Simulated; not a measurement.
# The cost of calculations on Si3H8O4

Si3H8O4 has 15 atoms, and is taken here as neutral and with spin multiplicity 1. A run at the CCSD(T)/def2-TZVPP level (362 basis functions) finished in 8.0 s, on one NVIDIA H100 GPU and 4 threads of an AMD EPYC 7R13 (Zen 3). Every run below took under ten seconds.

Neighbour distances: Si–O 1.62 to 1.64 Å, Si–H 1.48 to 1.49 Å, O–H 0.96 Å. The geometry need not be a minimum. Single points, computed with an electronic-structure code. Each run used one NVIDIA H100 GPU and 4 threads of an AMD EPYC 7R13 (Zen 3).

| Method | Basis | Energy (hartree) | Correlation energy (hartree) | HOMO–LUMO gap (eV) | Wall time | Notes |
| --- | --- | --- | --- | --- | --- | --- |
| LDA | def2-TZVPP (362 functions) | −1168.98034 | – | – | 2.1 s |  |
| PBE-D4 | def2-TZVPP (362 functions) | −1173.87393 | – | – | 2.2 s |  |
| B97M-V | def2-TZVPP (362 functions) | −1174.34268 | – | – | 3.5 s |  |
| r²SCAN-D4 | def2-TZVPP (362 functions) | −1174.43504 | – | – | 2.5 s |  |
| B3LYP-D4 | def2-TZVPP (362 functions) | −1174.74626 | – | – | 2.4 s |  |
| PBE0-D4 | def2-TZVPP (362 functions) | −1173.96918 | – | 8.66 | 2.7 s |  |
| ωB97M-V | def2-TZVPP (362 functions) | −1174.50359 | – | – | 3.9 s |  |
| PBE-QIDH | def2-TZVPP (362 functions) | −1173.67911 | – | – | 3.5 s | 19 frozen orbitals |
| MP2 | def2-QZVPP (678 functions) | −1172.87100 | −1.41023 | – | 4.8 s | 19 frozen orbitals |
| RPA@PBE | def2-TZVPP (362 functions) | −1173.42850 | −2.11023 | – | 4.6 s | 19 frozen orbitals |
| CCSD(T) | def2-TZVPP (362 functions) | −1172.81538 | −1.39903 | – | 8.0 s | 19 frozen orbitals |

No ratio to PBE-D4/def2-TZVPP is drawn for the higher levels, because of different settings or a GPU on a shared host.

The CCSD(T)/def2-TZVPP run was launched with `dft run in.yaml --threads 4 --pin off --events-out ev --progress --plain --max-ram 46080MiB --backend cuda --devices 0, --max-vram 37GiB`.

Each time is the wall time of a single run on a host shared with other jobs, which makes it rough. Other jobs may have used the GPU too. The program was a development build of December 2026, and later builds may differ in speed. Unless noted, its times include a search for a lower state from other starts. Results belong to these settings; their convergence is not shown here.
